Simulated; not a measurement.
# C3H7F2NSi: results and run times by method

C3H7F2NSi (SMILES FCC1CN[SiH]1F) has 14 atoms, and is taken here as neutral and with spin multiplicity 1. A run at the CCSD(T)/def2-SVP level (137 basis functions) finished in 27 s, on 4 threads of an Arm Neoverse V1. Every run below took under a minute.

Neighbour distances include: Si–F 1.64 Å, Si–N 1.71 Å, Si–C 1.90 Å, C–F 1.39 Å. Single points, computed with an electronic-structure code. Each run used 4 threads of an Arm Neoverse V1.

| Method | Basis | Energy (hartree) | Correlation energy (hartree) | Wall time | Notes |
| --- | --- | --- | --- | --- | --- |
| MP2 | def2-TZVPP (326 functions) | −661.50426 | −1.32810 | 8.1 s | 11 frozen orbitals |
| CCSD(T) | def2-SVP (137 functions) | −660.74170 | −1.12285 | 27 s | 11 frozen orbitals |

No ratio is drawn from the two times, since the runs differ in settings.

Another geometry was used too. Neighbour distances include: Si–F 1.61 Å, Si–N 1.71 Å, Si–C 1.92 Å, C–F 1.38 Å. Single point, run with an electronic-structure code. Settings: def2-SVP (137 functions); no search from other starts. r²SCAN-D4 took 1.9 s on 4 threads of an Arm Neoverse V1. Result: energy −661.92826 hartree.

The CCSD(T)/def2-SVP run was launched with `dft run input.yaml --threads 4 --pin off --max-ram 7830MiB --events-out events.jsonl --progress --plain --runs-dir runs`.

Times are wall-clock times, each measured once on a shared host, where other jobs can slow it. The program was a development build of December 2026, and later builds may differ in speed. Unless noted, its times include a search for a lower state from other starts. Results belong to these settings; their convergence is not shown here.
